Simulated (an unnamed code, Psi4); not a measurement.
# How long does CCSD(T) take for C2HF5?

C2HF5 (SMILES FC(F)C(F)(F)F) has 8 atoms, and is taken here as neutral and with spin multiplicity 3, which need not be its ground state. A run at the CCSD(T)/cc-pVDZ level (103 basis functions) needed 9.8 min in the unnamed code, on 1 thread of an Arm Neoverse V1.

Neighbour distances: C–F 1.32 to 1.34 Å, C–C 1.53 Å, C–H 1.09 Å. Single points, run with the unnamed code. Settings: cc-pVDZ (103 functions); unrestricted. Each one ran with 1 thread of an Arm Neoverse V1.

| Method | Energy (hartree) | Correlation energy (hartree) | Wall time | Notes |
| --- | --- | --- | --- | --- |
| PBE | −575.16218 | – | 56 s |  |
| revPBE | −575.52656 | – | 58 s |  |
| r²SCAN | −575.46735 | – | 4.8 min |  |
| HF | −573.12994 | – | 28 s |  |
| B3LYP | −575.68656 | – | 2.0 min |  |
| CAM-B3LYP | −575.53141 | – | 98 s |  |
| PBE0 | −575.13944 | – | 2.7 min |  |
| MP2 | −574.32849 | −1.19855 | 20 s | 7 frozen orbitals |
| CCSD(T) | −574.38087 | −1.25094 | 9.8 min | 7 frozen orbitals |

No ratio to PBE is drawn for the higher levels, because of different settings or searches for a lower state. MP2 gives 96 % of the correlation energy of CCSD(T).

The geometry is the same as above. Single points, run with Psi4 1.11. Settings: cc-pVDZ (103 functions); unrestricted.

| Method | Energy (hartree) | Correlation energy (hartree) | Dipole (D) | Notes |
| --- | --- | --- | --- | --- |
| revPBE | −575.52409 | – | 1.05 |  |
| TPSS | −575.75927 | – | 1.11 |  |
| HF | −573.10379 | – | 1.51 |  |
| HSE06 | −575.18929 | – | 1.27 |  |
| DSD-PBEP86 | −574.72288 | – | – | 7 frozen orbitals; density fitting for correlation |
| MP2 | −574.33146 | −1.22767 | – | 7 frozen orbitals |
| MP3 | −574.32087 | −1.21708 | – | 7 frozen orbitals |

The CCSD(T) run was launched with `dft run run.yaml --threads 1 --pin off --max-ram 3480MiB --events-out events.jsonl --progress --plain --runs-dir runs`.

Times are wall-clock times, each measured once on a shared host, where other jobs can slow it. The unnamed code was a development build of December 2026, and later builds may differ in speed. Unless noted, its times include a search for a lower state from other starts. Results belong to these settings; their convergence is not shown here.
